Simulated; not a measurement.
# What PBE and PBE0 cost for In10N11H28

In10N11H28 has 49 atoms, and is taken here as neutral and with spin multiplicity 2. A run at the PBE0-D4/def2-SVP level (554 basis functions) finished in 28 s, on one NVIDIA H100 GPU and 2 threads of an AMD EPYC 7R13 (Zen 3).

Neighbour distances: In–N 2.14 to 2.25 Å, In–H 1.71 to 1.74 Å, N–H 1.02 to 1.03 Å. Single points, computed with an electronic-structure code. Settings: def2-SVP (554 functions); unrestricted; no search from other starts; density fitting; core potential. Each run used one NVIDIA H100 GPU and 2 threads of an AMD EPYC 7R13 (Zen 3).

| Method | Energy (hartree) | Wall time | Notes |
| --- | --- | --- | --- |
| PBE-D4 | −2519.60727 | 30 s | started from an earlier run |
| PBE0-D4 | −2519.64551 | 28 s |  |
| r²SCAN0-D4 | −2520.27070 | 38 s | started from an earlier run |

No ratio to PBE-D4 is drawn for PBE0-D4 or r²SCAN0-D4, because of different settings or a start from an earlier run. A busy host probably lengthened the runs of PBE-D4, PBE0-D4 and r²SCAN0-D4.

The starting geometry is the same as above. Geometry optimisation, computed with an electronic-structure code. Settings: def2-SVP (554 functions); unrestricted; no search from other starts; density fitting; core potential. r²SCAN-D4 took 4.5 min on one NVIDIA H100 GPU and 2 threads of an AMD EPYC 7R13 (Zen 3). Result: energy −2520.71554 hartree, dipole 3.05 D.

The PBE0-D4 run was launched with `dft run in.yaml --threads 2 --pin off --events-out ev --progress --plain --max-ram 32768MiB --backend cuda --devices 0, --max-vram 18GiB`.

Each time is the wall time of a single run on a host shared with other jobs, which makes it rough. Other jobs may have used the GPU too. The times of the program are those of a development build of December 2026. The results hold for the settings shown, and need not be converged.
